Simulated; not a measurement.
How long does CCSD(T) take for C3H9Al?

C3H9Al (SMILES C[CH2][AlH][CH3]) has 13 atoms, and is taken here as neutral and with spin multiplicity 3, which need not be its ground state. A run at the CCSD(T)/cc-pVDZ level (105 basis functions) finished in 3.8 min, on 1 thread of an Arm Neoverse V1. Every run below took under five minutes.

Neighbour distances: Al–C 1.95 to 1.96 Å, C–C 1.53 Å, Al–H 1.60 Å, C–H 1.09 to 1.10 Å. Single points, computed with an electronic-structure code. Settings: cc-pVDZ (105 functions); unrestricted. Each run used 1 thread of an Arm Neoverse V1.

Method   Energy (hartree)  Correlation energy (hartree)  Wall time  Notes
PBE      −361.66991        –                             39 s
revPBE   −361.90029        –                             32 s
r²SCAN   −361.88396        –                             57 s
HF       −360.57948        –                             16 s
B3LYP    −362.00742        –                             35 s
BHLYP    −361.89067        –                             35 s
PBE0     −361.71677        –                             38 s
MP2      −361.07195        −0.49247                      15 s       8 frozen orbitals
CCSD(T)  −361.15798        −0.57850                      3.8 min    8 frozen orbitals

No ratio to PBE is drawn for the higher levels, because of different settings or searches for a lower state. MP2 gives 85 % of the correlation energy of CCSD(T).

The CCSD(T) run was launched with:
    dft run run.yaml --threads 1 --pin off --max-ram 2610MiB --events-out events.jsonl --progress --plain --runs-dir runs

Each time is the wall time of a single run on a shared host, where other jobs can slow it. The program was a development build of December 2026, and later builds may differ in speed. Unless noted, its times include a search for a lower state from other starts. The results hold for the settings shown, and need not be converged.
